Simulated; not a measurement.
# The cost of calculations on NaAlO3

The system is a crystal of composition NaAlO3. A run at the HSE06 level (5 atoms, 6×6×6 k mesh) needed 57 s, on one NVIDIA H100 GPU and 2 threads of an AMD EPYC 7R13 (Zen 3). Every run below took under a minute.

Cell: 5 atoms, space group Pm-3m, edges of 3.754 Å, angles of 90°, 10.58 Å³ per atom. Single points with forces and stress, computed with an electronic-structure code. Settings: no spin polarisation.

| Method | Basis | k mesh | Gap (eV) | Pressure (GPa) | Wall time | Hardware | Notes |
| --- | --- | --- | --- | --- | --- | --- | --- |
| PBE | PAW, 420 eV | 7×7×7 | none | −1.4 | 2.2 s | 2 threads, Intel Xeon at 2.5 GHz (Skylake/Cascade Lake) | also fields on a grid |
| r²SCAN | PAW, 500 eV | 7×7×7 | none | −6.4 | 3.7 s | 2 threads, AMD EPYC 7R13 (Zen 3) | also bands on a path |
| HSE06 | PAW, 420 eV | 6×6×6 | none | −6.2 | 57 s | 1 × NVIDIA H100 + 2 threads, AMD EPYC 7R13 (Zen 3) | also bands on a path and fields on a grid |
| PBE0 | PAW, 420 eV | 6×6×6 | none | −6.4 | 30 s | 1 × NVIDIA H100 + 2 threads, AMD EPYC 7R13 (Zen 3) | also fields on a grid |

No ratio to PBE is drawn for r²SCAN, HSE06 or PBE0, since the runs differ in hardware and settings.

The starting cell is the same as above. Relaxations of cell and atoms, computed with an electronic-structure code. Settings: no spin polarisation.

| Method | Basis | k mesh | Relaxed volume (Å³/atom) | Gap (eV) | Wall time | Hardware | Notes |
| --- | --- | --- | --- | --- | --- | --- | --- |
| PBE | PAW, 420 eV | 10×10×10 | 10.48 | none | 17 s | 1 thread, Arm Neoverse V2 |  |
| r²SCAN | PAW, 500 eV | 7×7×7 | 10.09 | none | 6.3 s | 2 threads, Intel Xeon Platinum 8488C (Sapphire Rapids) | also fields on a grid |

No ratio is drawn from the two times, since the runs differ in hardware and settings.

The r²SCAN (relaxation) run was launched with `dft run input.yaml --threads 2 --pin off --max-ram 5632MiB --backend cpu --events-out ev --progress --plain --runs-dir out`.

Times are wall-clock times, each measured once on a shared host, where other jobs can slow it. Other jobs may have used the GPU too. The times of the program are those of a development build of December 2026. Results belong to these settings; their convergence is not shown here.
